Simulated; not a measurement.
# How long does CCSD(T) take for C2H8FGaO?

C2H8FGaO (SMILES [CH3][Ga-]([CH3])([OH2+])[F]) has 13 atoms, and is taken here as neutral and with spin multiplicity 1. A run at the CCSD(T)/def2-TZVPP level (284 basis functions) finished in 1.8 min, on 4 threads of an Intel Xeon 6975P-C (Granite Rapids).

Neighbour distances include: Ga–F 1.82 Å, Ga–O 2.18 Å, Ga–C 1.96 Å, O–H 0.96 to 0.97 Å. Single points, computed with an electronic-structure code. Hardware for each run: 4 threads of an Intel Xeon 6975P-C (Granite Rapids).

| Method | Basis | Energy (hartree) | Correlation energy (hartree) | HOMO–LUMO gap (eV) | Dipole (D) | Wall time | Notes |
| --- | --- | --- | --- | --- | --- | --- | --- |
| BLYP-D4 | def2-TZVPP (284 functions) | −2181.15298 | – | 5.28 | – | 1.4 s |  |
| revPBE-D4 | def2-TZVPP (284 functions) | −2180.93597 | – | 5.48 | – | 1.3 s |  |
| B97M-V | def2-TZVPP (284 functions) | −2180.71298 | – | 6.02 | – | 5.5 s |  |
| r²SCAN-D4 | def2-TZVPP (284 functions) | −2181.00631 | – | 6.40 | 2.92 | 2.8 s | also forces |
| HSE06-D4 | def2-TZVPP (284 functions) | −2180.60325 | – | 6.85 | – | 2.4 s |  |
| PBE0-D4 | def2-TZVPP (284 functions) | −2180.61724 | – | 7.62 | – | 2.1 s |  |
| r²SCANh-D4 | def2-TZVPP (284 functions) | −2180.98270 | – | 7.14 | – | 3.0 s |  |
| PBE-QIDH | def2-TZVPP (284 functions) | −2180.24847 | – | – | – | 3.8 s | 13 frozen orbitals |
| MP2 | def2-QZVPP (557 functions) | −2179.60903 | −1.42608 | – | – | 20 s | 13 frozen orbitals |
| RPA@PBE | def2-TZVPP (284 functions) | −2179.80621 | −1.74923 | – | – | 4.2 s | 13 frozen orbitals |
| CCSD(T) | def2-TZVPP (284 functions) | −2179.30799 | −1.17715 | – | – | 1.8 min | 13 frozen orbitals |

At the same numerical settings on the same kind of machine, PBE-QIDH/def2-TZVPP took about 2.8 times as long as BLYP-D4/def2-TZVPP, RPA@PBE/def2-TZVPP about 3.1 times and CCSD(T)/def2-TZVPP about 81 times. No ratio to BLYP-D4/def2-TZVPP is drawn for r²SCAN-D4/def2-TZVPP or MP2/def2-QZVPP, since the runs differ in settings.

The CCSD(T)/def2-TZVPP run was launched with `dft run in.yaml --threads 4 --pin off --events-out ev --progress --plain --max-ram 11315MiB`.

Each time is the wall time of a single run on a host shared with other jobs, which makes it rough. The program was a development build of December 2026, and later builds may differ in speed. Unless noted, its times include a search for a lower state from other starts. The results hold for the settings shown, and need not be converged.
